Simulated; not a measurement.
The cost of calculations on AlHS2O

AlHS2O (SMILES [OH+]=[Al-2][S+]=S) has 5 atoms, and is taken here as neutral and with spin multiplicity 1. A run at the r²SCAN-D4/def2-SVP level (73 basis functions) took 3.3 s, on 1 thread of an Intel Xeon at 2.5 GHz (Skylake/Cascade Lake). Every run below took under ten seconds.

Neighbour distances: S–S 1.97 Å, Al–S 2.24 Å, Al–O 1.63 Å, O–H 0.95 Å. Single points, run with an electronic-structure code. Each one ran with 1 thread of an Intel Xeon at 2.5 GHz (Skylake/Cascade Lake).

Method     Basis                    Energy (hartree)  Wall time  Notes
r²SCAN-D4  def2-SVP (73 functions)  −1114.15297       3.3 s      no search from other starts
HF         STO-3G (33 functions)    −1099.68755       0.43 s

No cost ratio is given, since the runs differ in settings.

The r²SCAN-D4/def2-SVP run was launched with:
    dft run input.yaml --threads 1 --pin off --max-ram 2610MiB --events-out events.jsonl --progress --plain --runs-dir runs

Times are wall-clock times, each measured once on a host shared with other jobs, which makes it rough. The times of the program are those of a development build of December 2026. Unless noted, its times include a search for a lower state from other starts. The results hold for the settings shown, and need not be converged.
